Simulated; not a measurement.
# How long does CCSD(T) take for C2H4NS?

C2H4NS has 8 atoms, and is taken here with a charge of +1 and with spin multiplicity 1. A run at the CCSD(T)/def2-TZVPP level (191 basis functions) needed 88 s, on 2 threads of an Arm Neoverse N1. Every run below took under five minutes.

Neighbour distances: C–S 1.58 Å, C–N 1.28 to 1.45 Å, N–H 1.02 Å, C–H 1.08 to 1.09 Å. Single points, run with an electronic-structure code. Settings: def2-TZVPP (191 functions). Hardware for each run: 2 threads of an Arm Neoverse N1.

| Method | Energy (hartree) | Correlation energy (hartree) | HOMO–LUMO gap (eV) | Wall time | Notes |
| --- | --- | --- | --- | --- | --- |
| PBE-D4 | −530.97493 | – | – | 3.9 s |  |
| r²SCAN-D4 | −531.19916 | – | – | 7.5 s |  |
| B3LYP-D4 | −531.33466 | – | – | 4.8 s |  |
| PBE0-D4 | −531.01019 | – | 3.39 | 4.5 s |  |
| ωB97M-V | −531.22883 | – | – | 14 s |  |
| CCSD(T) | −530.55786 | −0.74467 | – | 88 s | 8 frozen orbitals |

On like hardware and at like settings, r²SCAN-D4 took about 1.9 times as long as PBE-D4, ωB97M-V about 3.6 times and CCSD(T) about 22 times.

The CCSD(T) run was launched with `dft run in.yaml --threads 2 --pin off --events-out ev --progress --plain --max-ram 4352MiB`.

Times are wall-clock times, each measured once on a host shared with other jobs, which makes it rough. The program was a development build of December 2026, and later builds may differ in speed. Unless noted, its times include a search for a lower state from other starts. Results belong to these settings; their convergence is not shown here.
